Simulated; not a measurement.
# LiPNF: results and run times by method

LiPNF has 4 atoms, and is taken here as neutral and with spin multiplicity 3, which need not be its ground state. A run at the PBE0/def2-TZVPD level (137 basis functions) finished in 7.5 s, on 2 threads of an Arm Neoverse V2. Every run below took under ten seconds.

Neighbour distances include: P–F 1.87 Å, P–N 1.51 Å, Li–P 2.41 Å, Li–F 1.84 Å. Single point, run with an electronic-structure code. Settings: def2-TZVPD (137 functions); unrestricted. PBE0 took 7.5 s on 2 threads of an Arm Neoverse V2. Result: energy −503.18129 hartree.

Another geometry was used too. Neighbour distances include: P–F 1.92 Å, P–N 1.52 Å, Li–P 2.43 Å, Li–F 1.79 Å. Single point, computed with an electronic-structure code. Settings: def2-SVP (55 functions); unrestricted; no search from other starts. r²SCAN-D4 took 1.9 s on 2 threads of an Arm Neoverse V2. Result: energy −503.06384 hartree.

The PBE0/def2-TZVPD run was launched with `dft run input.yaml --threads 2 --pin off --max-ram 4350MiB --events-out events.jsonl --progress --plain --runs-dir runs`.

Times are wall-clock times, each measured once on a host shared with other jobs, which makes it rough. The program was a development build of December 2026, and later builds may differ in speed. Unless noted, its times include a search for a lower state from other starts. Results belong to these settings; their convergence is not shown here.
